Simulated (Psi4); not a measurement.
# What HF and CAM-B3LYP cost for AgH3O2

AgH3O2 (SMILES [OH][Ag-][OH2+]) has 6 atoms, and is taken here as neutral and with spin multiplicity 3, which need not be its ground state. A run at the CAM-B3LYP/def2-TZVP level (120 basis functions) needed 66 s in Psi4, on 1 thread of an Intel Xeon 6975P-C (Granite Rapids). Every run below took under five minutes.

Neighbour distances: Ag–O 2.00 to 2.32 Å, O–H 0.96 Å. Single points, run with Psi4 1.11. Settings: unrestricted. Hardware for each run: 1 thread of an Intel Xeon 6975P-C (Granite Rapids).

| Method | Basis | Energy (hartree) | Dipole (D) | Wall time | Notes |
| --- | --- | --- | --- | --- | --- |
| HF | 3-21G (60 functions) | −5324.03016 | 3.20 | 2.5 s |  |
| CAM-B3LYP | def2-TZVP (120 functions) | −299.10222 | 2.66 | 66 s | core potential; also forces |

No cost ratio is given, since the runs differ in settings.

The CAM-B3LYP/def2-TZVP run was launched with `python run.py`.

Times are wall-clock times, each measured once on a shared host, where other jobs can slow it. Results belong to these settings; their convergence is not shown here.
